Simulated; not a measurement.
# The cost of calculations on Ga32NO47

The system is a supercell of composition Ga32NO47 with a charge of −1 per cell. A run at the HSE06 level (80 atoms, 1×1×1 k mesh) took 3.8 min, on 8 threads of an Intel Xeon at 2.5 GHz (Skylake/Cascade Lake), building on an earlier run. Every run below took under five minutes.

Cell: 80 atoms, edges of 10.798 Å, angles of 55.9°, 10.06 Å³ per atom. Single points with forces, run with an electronic-structure code. Settings: a 1×1×1 k mesh; no spin polarisation.
- PBE (plane waves to 420 eV with PAW (an earlier set); started from an earlier run): 3.9 s on one NVIDIA H100 GPU and 4 threads of an AMD EPYC 7R13 (Zen 3); gap 1.71 eV, largest force 0.003 eV/Å
- r²SCAN (plane waves to 500 eV with PAW (an earlier set)): 3.5 s on one NVIDIA H100 GPU and 4 threads of an AMD EPYC 7R13 (Zen 3); gap 2.27 eV, largest force 0.081 eV/Å
- HSE06 (plane waves to 420 eV with PAW (an earlier set); started from an earlier run; also populations and analysis of states): 3.8 min on 8 threads of an Intel Xeon at 2.5 GHz (Skylake/Cascade Lake); gap 3.24 eV, largest force 0.098 eV/Å
- HSE06 (plane waves to 420 eV with PAW (an earlier set); started from an earlier run; also populations and analysis of states): 21 s on one NVIDIA H100 GPU and 4 threads of an AMD EPYC 7R13 (Zen 3); gap 3.24 eV, largest force 0.098 eV/Å

No ratio to PBE is drawn for r²SCAN, HSE06 (CPU) or HSE06 (GPU), since the runs differ in hardware or settings. From PBE to HSE06 (CPU) the gap goes from 1.71 to 3.24 eV.

The HSE06 (CPU) run was launched with `dft run input.yaml --threads 8 --pin off --max-ram 19783MiB --backend cpu --events-out ev --progress --plain --runs-dir out`.

Times are wall-clock times, each measured once on a host shared with other jobs, which makes it rough. Other jobs may have used the GPU too. The program was a development build of December 2026, and later builds may differ in speed. Gaps lie between the cell's highest filled and lowest empty level on the k mesh. The 1×1×1 mesh is coarse, and a denser one would cost more. The results hold for the settings shown, and need not be converged.
